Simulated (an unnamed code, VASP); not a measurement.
# What r²SCAN cost for ZrAg2

The system is a crystal of composition ZrAg2. A relaxation of cell and atoms at the r²SCAN+rVV10 level (6 atoms, 4×4×6 k mesh) took 49 min in VASP, with 1 MPI rank on an AMD EPYC (Zen 5).

Starting cell: 6 atoms, space group P4_2/mnm, edges of 5.550, 5.550 and 4.892 Å, angles of 90°, 25.12 Å³ per atom. Relaxation of cell and atoms, run with VASP 6.6.1. Settings: plane waves to 550 eV with PAW (Ag, Zr_sv); a 4×4×6 k mesh; no spin polarisation. r²SCAN+rVV10 took 49 min with 1 MPI rank on an AMD EPYC (Zen 5). Result: relaxed volume 25.55 Å³/atom, no gap.

The time of r²SCAN+rVV10 includes a first relaxation with PBE, which took 14 min.

Starting cell: 6 atoms, edges of 5.447, 5.547 and 4.855 Å, angles of 89.9°, 88.7° and 89.8°, 24.44 Å³ per atom. Relaxation of cell and atoms, computed with the unnamed code. Settings: plane waves to 420 eV with PAW; a 4×4×4 k mesh; no spin polarisation; PBEsol. Result: relaxed volume 18.19 Å³/atom, gap 0.04 eV.

Each step of the r²SCAN+rVV10 run was launched with `mpirun -np 1 vasp_std > vasp.out`.

Each time is the wall time of a single run on a shared host, where other jobs can slow it. Gaps are read on the k mesh, which can miss the band edges. Results belong to these settings; their convergence is not shown here.
